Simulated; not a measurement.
# What PBE and CCSD(T) cost for CH3NaS

CH3NaS has 6 atoms, and is taken here as neutral and with spin multiplicity 1. A run at the CCSD(T)/def2-TZVPP level (147 basis functions) took 16 s, on 2 threads of an AMD EPYC 7B13 (Zen 3). Every run below took under a minute.

Neighbour distances: Na–S 2.89 Å, C–S 1.61 Å, Na–H 1.94 Å, C–H 1.09 to 1.10 Å. Single points, computed with an electronic-structure code. Settings: def2-TZVPP (147 functions). Each run used 2 threads of an AMD EPYC 7B13 (Zen 3).
- PBE-D4: 2.0 s; energy −600.01370 hartree
- r²SCAN-D4: 3.8 s; energy −600.26739 hartree
- B3LYP-D4: 2.1 s; energy −600.39847 hartree
- PBE0-D4: 1.8 s; energy −600.06092 hartree, HOMO–LUMO gap 2.20 eV
- ωB97M-V: 5.5 s; energy −600.29029 hartree
- CCSD(T) (7 frozen orbitals): 16 s; energy −599.54030 hartree, correlation energy −0.58720 hartree

At the same numerical settings on the same kind of machine, r²SCAN-D4 took about 1.9 times as long as PBE-D4, ωB97M-V about 2.8 times and CCSD(T) about 7.9 times.

The CCSD(T) run was launched with `dft run in.yaml --threads 2 --pin off --events-out ev --progress --plain --max-ram 4352MiB`.

Each time is the wall time of a single run on a host shared with other jobs, which makes it rough. The program was a development build of December 2026, and later builds may differ in speed. Unless noted, its times include a search for a lower state from other starts. The results hold for the settings shown, and need not be converged.
